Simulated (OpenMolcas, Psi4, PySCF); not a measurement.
# How long does CCSD(T) take for BBr2Cl?

BBr2Cl (SMILES ClB(Br)Br) has 4 atoms, and is taken here as neutral and with spin multiplicity 3, which need not be its ground state. A run at the CCSD(T)/6-31G* level (96 basis functions) needed 6.8 min in PySCF, on 1 thread of an Arm Neoverse V1.

Neighbour distances: B–Br 1.90 Å, B–Cl 1.73 Å. Single points, computed with Psi4 1.11. Settings: 6-31G* (96 functions); unrestricted. Hardware for each run: 1 thread of an Intel Xeon at 2.5 GHz (Skylake/Cascade Lake).

| Method | Energy (hartree) | Correlation energy (hartree) | Dipole (D) | Notes |
| --- | --- | --- | --- | --- |
| SVWN5 | −5623.81944 | – | 0.64 | also forces |
| revPBE | −5632.13884 | – | 0.74 | also forces |
| r²SCAN | −5632.57826 | – | 0.84 | also forces |
| HF | −5628.26211 | – | 1.99 |  |
| BHLYP | −5632.60971 | – | 1.63 | also forces |
| HSE06 | −5631.86352 | – | 1.07 | also forces |
| M06-2X | −5632.66553 | – | 1.38 | also forces |
| B2PLYP | −5631.68266 | – | – | 24 frozen orbitals; density fitting for correlation |
| MP2 | −5628.97581 | −0.71370 | – | 24 frozen orbitals |
| MP3 | −5628.98230 | −0.72019 | – | 24 frozen orbitals |
| CCSD | −5628.99803 | −0.73592 | – | 24 frozen orbitals |

MP2 gives 97 % of the correlation energy of CCSD. The T1 diagnostic reaches 0.090, so coupled cluster is less dependable here than usual.

The geometry is the same as above. Single points, computed with PySCF 2.14.0. Settings: 6-31G* (96 functions); unrestricted. Each run used 1 thread of an Arm Neoverse V1.

| Method | Energy (hartree) | Correlation energy (hartree) | Dipole (D) | Wall time | Notes |
| --- | --- | --- | --- | --- | --- |
| PBE | −5631.67176 | – | 0.72 | 41 s |  |
| r²SCAN | −5632.57798 | – | 0.84 | 80 s |  |
| B3LYP | −5632.72383 | – | 0.94 | 47 s |  |
| B2PLYP | −5631.68137 | – | – | 48 s | 24 frozen orbitals |
| CCSD(T) | −5629.01839 | −0.74167 | – | 6.8 min | 24 frozen orbitals |

With matching settings and hardware, r²SCAN took about 2.0 times as long as PBE, B3LYP about 1.1 times and B2PLYP about 1.2 times. No ratio to PBE is drawn for CCSD(T), because of possibly different loads on the hosts.

The geometry is the same as above. Single points, run with OpenMolcas 26.06. Settings: 6-31G* (96 functions); unrestricted. Each one ran with 1 thread of an Arm Neoverse V2.

| Method | Energy (hartree) | Dipole (D) |
| --- | --- | --- |
| PBE | −5631.67175 | 0.72 |
| r²SCAN | −5632.57814 | 0.84 |
| HF | −5628.27673 | 2.48 |
| PBE0 | −5631.87988 | 1.09 |

The CCSD(T) run was launched with `OMP_NUM_THREADS=1 python input.py`.

Each time is the wall time of a single run on a host shared with other jobs, which makes it rough. The results hold for the settings shown, and need not be converged.
